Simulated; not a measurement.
Timings for Sr2Se2: PBE, MP2 and more

Sr2Se2 has 4 atoms, and is taken here as neutral and with spin multiplicity 3, which need not be its ground state. A run at the MP2/def2-TZVP level (162 basis functions) took 6.5 s, on 4 threads of an Arm Neoverse V2, building on an earlier run. Every run below took under a minute.

Neighbour distances: Sr–Sr 3.86 Å, Sr–Se 2.87 Å. Single points, run with an electronic-structure code. Settings: def2-TZVP (162 functions); unrestricted; no search from other starts; core potential; started from an earlier run. Each one ran with 4 threads of an Arm Neoverse V2.

Method        Energy (hartree)  Correlation energy (hartree)  Wall time  Notes
PBE-D4        −4863.96158       –                             3.5 s
r²SCAN-D4     −4864.68379       –                             10 s
B3LYP-D4      −4864.77287       –                             5.5 s
CAM-B3LYP-D4  −4864.84966       –                             7.0 s
PBE0-D4       −4864.09648       –                             6.0 s
MP2           −4861.39970       −0.84809                      6.5 s      18 frozen orbitals

No ratio to PBE-D4 is drawn for the higher levels, because of a start from an earlier run.

The MP2 run was launched with:
    dft run in.yaml --threads 4 --pin off --events-out ev --progress --plain --max-ram 4787MiB

Times are wall-clock times, each measured once on a shared host, where other jobs can slow it. The program was a development build of December 2026, and later builds may differ in speed. Results belong to these settings; their convergence is not shown here.
